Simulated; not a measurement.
C2H8O at 11 levels of theory: results, times and hardware

C2H8O (SMILES CCO.[H][H]) has 11 atoms, and is taken here as neutral and with spin multiplicity 1. A run at the CCSD(T)/def2-TZVPPD level (250 basis functions) finished in 51 s, on 4 threads of an Intel Xeon Platinum 8488C (Sapphire Rapids).

Neighbour distances include: C–O 1.41 Å, C–C 1.51 Å, O–H 0.96 Å, C–H 1.09 to 1.10 Å. No bond of normal length joins H2 and C2H6O, which come within 2.54 Å. Single points, computed with an electronic-structure code. Each run used 4 threads of an Intel Xeon Platinum 8488C (Sapphire Rapids).

Method     Basis                        Energy (hartree)  Correlation energy (hartree)  Wall time  Notes
BLYP-D4    def2-TZVPPD (250 functions)  −156.22377        –                             1.4 s
PBE-D4     def2-TZVPPD (250 functions)  −156.08178        –                             1.2 s
B97M-V     def2-TZVPPD (250 functions)  −156.25587        –                             3.9 s
r²SCAN-D4  def2-TZVPPD (250 functions)  −156.18854        –                             1.8 s
HF         STO-3G (23 functions)        −153.24663        –                             0.10 s
B3LYP-D4   def2-TZVPPD (250 functions)  −156.30186        –                             1.9 s
HSE06-D4   def2-TZVPPD (250 functions)  −156.08928        –                             2.0 s
ωB97M-V    def2-TZVPPD (250 functions)  −156.19226        –                             3.9 s
B2PLYP     def2-TZVPPD (250 functions)  −156.14980        –                             3.7 s      3 frozen orbitals
MP2        def2-QZVPPD (456 functions)  −155.96752        −0.67753                      16 s       3 frozen orbitals
CCSD(T)    def2-TZVPPD (250 functions)  −155.97830        −0.69570                      51 s       3 frozen orbitals

On like hardware and at like settings, ωB97M-V/def2-TZVPPD took about 3.1 times as long as PBE-D4/def2-TZVPPD, B2PLYP/def2-TZVPPD about 2.9 times and CCSD(T)/def2-TZVPPD about 40 times. No ratio to PBE-D4/def2-TZVPPD is drawn for MP2/def2-QZVPPD, since the runs differ in settings.

The CCSD(T)/def2-TZVPPD run was launched with:
    dft run in.yaml --threads 4 --pin off --events-out ev --progress --plain --max-ram 9574MiB

Times are wall-clock times, each measured once on a host shared with other jobs, which makes it rough. The program was a development build of December 2026, and later builds may differ in speed. Unless noted, its times include a search for a lower state from other starts. The results hold for the settings shown, and need not be converged.
